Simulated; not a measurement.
# C2H10GeOSi: results and run times by method

C2H10GeOSi (SMILES C[SiH](O)[CH2][GeH3]) has 15 atoms, and is taken here as neutral and with spin multiplicity 1. A run at the CCSD(T)/def2-SVP level (142 basis functions) finished in 13 s, on 2 threads of an Intel Xeon 6975P-C (Granite Rapids). Every run below took under a minute.

Neighbour distances include: Ge–C 1.98 Å, Si–O 1.68 Å, Si–C 1.87 to 1.89 Å, Ge–H 1.54 to 1.55 Å. Single points, computed with an electronic-structure code. Each one ran with 2 threads of an Intel Xeon 6975P-C (Granite Rapids).
- MP2 (def2-TZVPP, 323 functions; 17 frozen orbitals): 8.1 s; energy −2521.85288 hartree, correlation energy −0.98915 hartree
- CCSD(T) (def2-SVP, 142 functions; 17 frozen orbitals): 13 s; energy −2521.20130 hartree, correlation energy −0.89410 hartree

No ratio is drawn from the two times, since the runs differ in settings.

Another geometry was used too. Neighbour distances include: Ge–C 1.97 Å, Si–O 1.64 Å, Si–C 1.89 to 1.90 Å, Ge–H 1.49 to 1.51 Å. Single point, run with an electronic-structure code. Settings: def2-SVP (142 functions); no search from other starts. r²SCAN-D4 took 1.7 s on 2 threads of an Intel Xeon 6975P-C (Granite Rapids). Result: energy −2523.40792 hartree, HOMO–LUMO gap 7.73 eV.

The CCSD(T)/def2-SVP run was launched with `dft run input.yaml --threads 2 --pin off --max-ram 5220MiB --events-out events.jsonl --progress --plain --runs-dir runs`.

Each time is the wall time of a single run on a shared host, where other jobs can slow it. The program was a development build of December 2026, and later builds may differ in speed. Unless noted, its times include a search for a lower state from other starts. Results belong to these settings; their convergence is not shown here.
